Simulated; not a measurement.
# B2GeSiH8 at 3 levels of theory: results, times and hardware

B2GeSiH8 (SMILES [BH2][GeH]([BH2])[SiH3]) has 12 atoms, and is taken here as neutral and with spin multiplicity 1. A run at the CCSD(T)/def2-SVP level (118 basis functions) took 27 s, on 2 threads of an AMD EPYC (Zen 3). Every run below took under a minute.

Neighbour distances include: Ge–Si 2.42 Å, B–Ge 2.03 Å, Ge–H 1.54 Å, Si–H 1.49 Å. Single points, run with an electronic-structure code. Each one ran with 2 threads of an AMD EPYC (Zen 3).
- MP2 (def2-TZVPP, 264 functions; 16 frozen orbitals): 18 s; energy −2418.88124 hartree, correlation energy −0.59517 hartree
- CCSD(T) (def2-SVP, 118 functions; 16 frozen orbitals): 27 s; energy −2418.44498 hartree, correlation energy −0.58118 hartree

No cost ratio is given, since the runs differ in settings.

Another geometry was used too. Neighbour distances include: Ge–Si 2.36 Å, B–Ge 1.99 Å, Ge–H 1.52 Å, Si–H 1.46 to 1.47 Å. Single point, run with an electronic-structure code. Settings: def2-SVP (118 functions); no search from other starts. r²SCAN-D4 took 4.2 s on 2 threads of an AMD EPYC (Zen 3). Result: energy −2420.45698 hartree, HOMO–LUMO gap 4.01 eV.

The CCSD(T)/def2-SVP run was launched with `dft run input.yaml --threads 2 --pin off --max-ram 5220MiB --events-out events.jsonl --progress --plain --runs-dir runs`.

Times are wall-clock times, each measured once on a host shared with other jobs, which makes it rough. The program was a development build of December 2026, and later builds may differ in speed. Unless noted, its times include a search for a lower state from other starts. Results belong to these settings; their convergence is not shown here.
